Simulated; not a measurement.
# TiNBr: results and run times by method

The system is a crystal of composition TiNBr. A relaxation of cell and atoms at the r²SCAN level (6 atoms, 8×8×4 k mesh) needed 2.6 min, on 1 thread of an Arm Neoverse V1. Every run below took under five minutes.

Starting cell: 6 atoms, space group Pmmn, edges of 3.365, 3.935 and 8.611 Å, angles of 90°, 19.01 Å³ per atom. Relaxations of cell and atoms, run with an electronic-structure code. Settings: an 8×8×4 k mesh; no spin polarisation.

| Method | Basis | Relaxed volume (Å³/atom) | Gap (eV) | Wall time | Hardware |
| --- | --- | --- | --- | --- | --- |
| PBE | PAW, 420 eV | 20.98 | 0.60 | 3.6 min | 1 thread, Arm Neoverse V2 |
| r²SCAN | PAW, 500 eV | 19.02 | 0.90 | 2.6 min | 1 thread, Arm Neoverse V1 |

No ratio is drawn from the two times, since the runs differ in hardware and settings.

The r²SCAN run was launched with `dft run input.yaml --threads 1 --pin off --max-ram 2560MiB --backend cpu --events-out ev --progress --plain --runs-dir out`.

Times are wall-clock times, each measured once on a shared host, where other jobs can slow it. The times of the program are those of a development build of December 2026. Gaps are read on the k mesh, which can miss the band edges. The results hold for the settings shown, and need not be converged.
